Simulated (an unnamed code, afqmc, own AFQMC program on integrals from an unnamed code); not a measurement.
Timings for C3H7GeO: PBE, CCSD(T) and more

C3H7GeO has 12 atoms, and is taken here as neutral and with spin multiplicity 2. A run at the CCSD(T)/def2-TZVPP level (270 basis functions) finished in 34 s in the unnamed code, on one NVIDIA H100 GPU and 1 thread of an AMD EPYC 7R13 (Zen 3).

Neighbour distances: Ge–O 1.78 Å, C–O 1.42 Å, C–C 1.52 Å, C–H 1.10 to 1.11 Å. Single points, computed with the unnamed code. Settings: unrestricted. Each run used one NVIDIA H100 GPU and 1 thread of an AMD EPYC 7R13 (Zen 3).

Method   Basis                       Energy (hartree)  Correlation energy (hartree)  Wall time  Notes
PBE      def2-TZVP (214 functions)   −2270.25705       –                             3.1 s
r²SCAN   def2-TZVP (214 functions)   −2270.69421       –                             3.9 s
B3LYP    def2-TZVP (214 functions)   −2270.87189       –                             2.9 s
PBE0     def2-TZVP (214 functions)   −2270.32628       –                             3.9 s
ωB97M-V  def2-TZVP (214 functions)   −2270.61296       –                             6.5 s
B2PLYP   def2-TZVP (214 functions)   −2270.23892       –                             3.2 s      18 frozen orbitals
MP2      def2-QZVPP (527 functions)  −2268.92612       −0.89452                      8.0 s      18 frozen orbitals
CCSD(T)  def2-TZVPP (270 functions)  −2268.89711       −0.91699                      34 s       18 frozen orbitals

No ratio to PBE/def2-TZVP is drawn for the higher levels, because of different settings or searches for a lower state.

The geometry is the same as above. Single point, run with afqmc (an in-house AFQMC program). Settings: def2-SVP (123 functions); unrestricted; 29 correlated electrons; integrals made beforehand. AFQMC/CISD (phaseless, with the CISD trial state; statistical error 0.36 millihartree) result: energy −2268.25278 hartree.

The CCSD(T)/def2-TZVPP run was launched with:
    dft run in.yaml --threads 1 --pin off --events-out ev --progress --plain --max-ram 16896MiB --backend cuda --devices 0, --max-vram 18GiB

Each time is the wall time of a single run on a host shared with other jobs, which makes it rough. Other jobs may have used the GPU too. The unnamed code was a development build of December 2026, and later builds may differ in speed. Unless noted, its times include a search for a lower state from other starts. The results hold for the settings shown, and need not be converged.
